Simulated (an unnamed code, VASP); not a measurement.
# What r²SCAN cost for La2NCl3

The system is a crystal of composition La2NCl3. A relaxation of cell and atoms at the r²SCAN+rVV10 level (6 atoms, 8×8×8 k mesh) needed 5.3 min in the unnamed code, on 2 threads of an Intel Xeon Platinum 8259CL (Cascade Lake).

Starting cell: 6 atoms, space group Immm, edges of 8.844 Å, angles of 155.8°, 153.8° and 36°, 20.87 Å³ per atom. Relaxation of cell and atoms, computed with the unnamed code. Further output: fields on a grid. Settings: plane waves to 500 eV with PAW; an 8×8×8 k mesh; no spin polarisation. r²SCAN+rVV10 took 5.3 min on 2 threads of an Intel Xeon Platinum 8259CL (Cascade Lake). Result: relaxed volume 21.88 Å³/atom, no gap.

The cell is the same as at the start above. Single point with forces and stress, run with VASP 6.6.1. Settings: plane waves to 600 eV with PAW (Cl, La, N); a 6×6×6 k mesh; no spin polarisation; PBEsol. Result: no gap, pressure −0.1 GPa, largest force 0.005 eV/Å.

The r²SCAN+rVV10 run was launched with `dft run input.yaml --threads 2 --pin off --max-ram 2211MiB --backend cpu --events-out ev --progress --plain --runs-dir out`.

Times are wall-clock times, each measured once on a host shared with other jobs, which makes it rough. The times of the unnamed code are those of a development build of December 2026. The results hold for the settings shown, and need not be converged.
